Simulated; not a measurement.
# Timings for GePH3F: r²SCAN, CCSD(T) and more

GePH3F (SMILES [F][Ge][PH3+]) has 6 atoms, and is taken here with a charge of +1 and with spin multiplicity 1. A run at the CCSD(T)/def2-TZVPP level (163 basis functions) took 40 s, on 2 threads of an Arm Neoverse V2. Every run below took under a minute.

Neighbour distances: Ge–P 2.66 Å, Ge–F 1.74 Å, P–H 1.41 Å. Single points, computed with an electronic-structure code. Each run used 2 threads of an Arm Neoverse V2.
- PBE0 (def2-TZVPD, 164 functions; also forces): 3.9 s; energy −2519.32498 hartree, HOMO–LUMO gap 5.18 eV
- CCSD(T) (def2-TZVPP, 163 functions; 15 frozen orbitals): 40 s; energy −2517.80086 hartree, correlation energy −0.67178 hartree

No cost ratio is given, since the runs differ in settings.

Another geometry was used too. Neighbour distances: Ge–P 2.62 Å, Ge–F 1.75 Å, P–H 1.38 to 1.39 Å. Single point, run with an electronic-structure code. Settings: def2-SVP (79 functions); no search from other starts. r²SCAN-D4 took 1.3 s on 2 threads of an Arm Neoverse V2. Result: energy −2519.22585 hartree, HOMO–LUMO gap 3.72 eV.

The CCSD(T)/def2-TZVPP run was launched with `dft run input.yaml --threads 2 --pin off --max-ram 4350MiB --events-out events.jsonl --progress --plain --runs-dir runs`.

Times are wall-clock times, each measured once on a host shared with other jobs, which makes it rough. The program was a development build of December 2026, and later builds may differ in speed. Unless noted, its times include a search for a lower state from other starts. Results belong to these settings; their convergence is not shown here.
